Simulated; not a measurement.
# How long does CCSD(T) take for CH3OSi?

CH3OSi (SMILES O=[C][SiH3]) has 6 atoms, and is taken here as neutral and with spin multiplicity 2. A run at the CCSD(T)/def2-TZVPP level (146 basis functions) finished in 18 s, on 2 threads of an Intel Xeon 6975P-C (Granite Rapids).

Neighbour distances: Si–C 1.92 Å, C–O 1.17 Å, Si–H 1.48 to 1.49 Å. Single points, run with an electronic-structure code. Settings: def2-TZVPP (146 functions); unrestricted. Hardware for each run: 2 threads of an Intel Xeon 6975P-C (Granite Rapids).

| Method | Energy (hartree) | Correlation energy (hartree) | Wall time | Notes |
| --- | --- | --- | --- | --- |
| PBE-D4 | −404.33623 | – | 0.90 s |  |
| r²SCAN-D4 | −404.52711 | – | 1.6 s |  |
| B3LYP-D4 | −404.64550 | – | 1.6 s |  |
| PBE0-D4 | −404.36223 | – | 1.6 s |  |
| ωB97M-V | −404.54909 | – | 4.4 s |  |
| CCSD(T) | −403.94961 | −0.53394 | 18 s | 7 frozen orbitals |

No ratio to PBE-D4 is drawn for the higher levels, because of different settings or searches for a lower state.

The CCSD(T) run was launched with `dft run in.yaml --threads 2 --pin off --events-out ev --progress --plain --max-ram 4352MiB`.

Times are wall-clock times, each measured once on a shared host, where other jobs can slow it. The program was a development build of December 2026, and later builds may differ in speed. Unless noted, its times include a search for a lower state from other starts. The results hold for the settings shown, and need not be converged.
